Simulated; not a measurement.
# Ca4Ge2N at 2 levels of theory: results, times and hardware

The system is a crystal of composition Ca4Ge2N. A run at the r²SCAN level (7 atoms, 8×8×8 k mesh) took 2.1 min, on 1 thread of an Intel Xeon at 2.7 GHz. Every run below took under five minutes.

Cell: 7 atoms, space group I-42m, edges of 6.202 Å, angles of 104.2°, 104.2° and 120.6°, 25.48 Å³ per atom. Single points with forces and stress, run with an electronic-structure code. Settings: an 8×8×8 k mesh; no spin polarisation. Each run used 1 thread of an Intel Xeon at 2.7 GHz.

| Method | Basis | Gap (eV) | Pressure (GPa) | Largest force (eV/Å) | Wall time | Notes |
| --- | --- | --- | --- | --- | --- | --- |
| PBE | PAW, 420 eV | none | 0.0 | 0.002 | 3.7 min | also bands on a path, DOS, Bader charges, populations and fields on a grid |
| r²SCAN | PAW, 500 eV | none | −0.7 | 0.081 | 2.1 min |  |

No ratio is drawn from the two times, since the runs differ in settings.

The r²SCAN run was launched with `dft run input.yaml --threads 1 --pin off --max-ram 2560MiB --backend cpu --events-out ev --progress --plain --runs-dir out`.

Times are wall-clock times, each measured once on a shared host, where other jobs can slow it. The times of the program are those of a development build of December 2026. The results hold for the settings shown, and need not be converged.
